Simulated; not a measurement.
# Timings for Ge3H6: PBE, PBE0 and more

Ge3H6 has 9 atoms, and is taken here as neutral and with spin multiplicity 3, which need not be its ground state. A run at the PBE0-D4/def2-TZVP level (180 basis functions) needed 20 s, on 4 threads of an Arm Neoverse V1. Every run below took under a minute.

Neighbour distances: Ge–Ge 2.46 Å, Ge–H 1.55 Å. Single points, run with an electronic-structure code. Settings: def2-TZVP (180 functions); unrestricted; no search from other starts. Hardware for each run: 4 threads of an Arm Neoverse V1.

| Method | Energy (hartree) | Wall time | Notes |
| --- | --- | --- | --- |
| PBE-D4 | −6233.49021 | 15 s | started from an earlier run |
| r²SCAN-D4 | −6234.40914 | 27 s | started from an earlier run |
| PBE0-D4 | −6233.65060 | 20 s |  |

No ratio to PBE-D4 is drawn for r²SCAN-D4 or PBE0-D4, because of different settings or a start from an earlier run.

The PBE0-D4 run was launched with `dft run in.yaml --threads 4 --pin off --events-out ev --progress --plain --max-ram 3916MiB`.

Times are wall-clock times, each measured once on a host shared with other jobs, which makes it rough. The times of the program are those of a development build of December 2026. The results hold for the settings shown, and need not be converged.
